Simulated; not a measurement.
# How long does PBE0 take for C12H9N5S3?

C12H9N5S3 has 29 atoms, and is taken here with a charge of −1 and with spin multiplicity 2. A run at the PBE0-D4/def2-TZVP level (692 basis functions) finished in 7.0 s, on one NVIDIA H100 GPU and 2 threads of an AMD EPYC 7R13 (Zen 3). Every run below took under a minute.

Neighbour distances: C–S 1.75 to 1.78 Å, C–N 1.18 to 1.45 Å, C–C 1.39 to 1.44 Å, C–H 1.10 to 1.11 Å. Single points, computed with an electronic-structure code. Settings: def2-TZVP (692 functions); unrestricted; no search from other starts; density fitting. Each run used one NVIDIA H100 GPU and 2 threads of an AMD EPYC 7R13 (Zen 3).

| Method | Energy (hartree) | Wall time | Notes |
| --- | --- | --- | --- |
| PBE-D4 | −1930.04737 | 5.5 s | started from an earlier run |
| PBE0-D4 | −1930.14062 | 7.0 s |  |

No cost ratio is given, since the runs differ in settings. The highest filled level lies above zero in at least one run, where the extra charge is then held only by the finite basis.

Another geometry was used too. Neighbour distances: C–S 2.19 to 2.23 Å, C–N 1.47 to 1.82 Å, C–C 1.74 to 1.80 Å. No bond of normal length joins its 10 pieces, which come within 1.37 Å. The geometry need not be a minimum. Single point, run with an electronic-structure code. Settings: ANO-RCC-VTZP (738 functions); restricted open-shell; no search from other starts; density fitting. B97M-V took 34 s on one NVIDIA H100 GPU and 2 threads of an AMD EPYC 7R13 (Zen 3). Result: energy −1933.03250 hartree.

The PBE0-D4/def2-TZVP run was launched with `dft run in.yaml --threads 2 --pin off --events-out ev --progress --plain --max-ram 32768MiB --backend cuda --devices 0, --max-vram 18GiB`.

Times are wall-clock times, each measured once on a shared host, where other jobs can slow it. Other jobs may have used the GPU too. The times of the program are those of a development build of December 2026. Results belong to these settings; their convergence is not shown here.
